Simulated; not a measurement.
# What PBE and PBE0 cost for GeH4O4

GeH4O4 has 9 atoms, and is taken here as neutral and with spin multiplicity 3, which need not be its ground state. A run at the PBE0-D4/def2-TZVP level (196 basis functions) needed 4.9 s, on 4 threads of an Arm Neoverse V2.

Neighbour distances: Ge–O 1.78 to 1.84 Å, O–O 1.48 Å, Ge–H 1.54 Å, O–H 0.98 Å. Single points, run with an electronic-structure code. Settings: def2-TZVP (196 functions); unrestricted; no search from other starts. Each run used 4 threads of an Arm Neoverse V2.

| Method | Energy (hartree) | Wall time | Notes |
| --- | --- | --- | --- |
| PBE-D4 | −2379.65660 | 2.7 s | started from an earlier run |
| r²SCAN-D4 | −2380.12328 | 6.5 s | started from an earlier run |
| PBE0-D4 | −2379.68776 | 4.9 s |  |

No ratio to PBE-D4 is drawn for r²SCAN-D4 or PBE0-D4, because of different settings or a start from an earlier run.

The PBE0-D4 run was launched with `dft run in.yaml --threads 4 --pin off --events-out ev --progress --plain --max-ram 3916MiB`.

Each time is the wall time of a single run on a shared host, where other jobs can slow it. The program was a development build of December 2026, and later builds may differ in speed. Results belong to these settings; their convergence is not shown here.
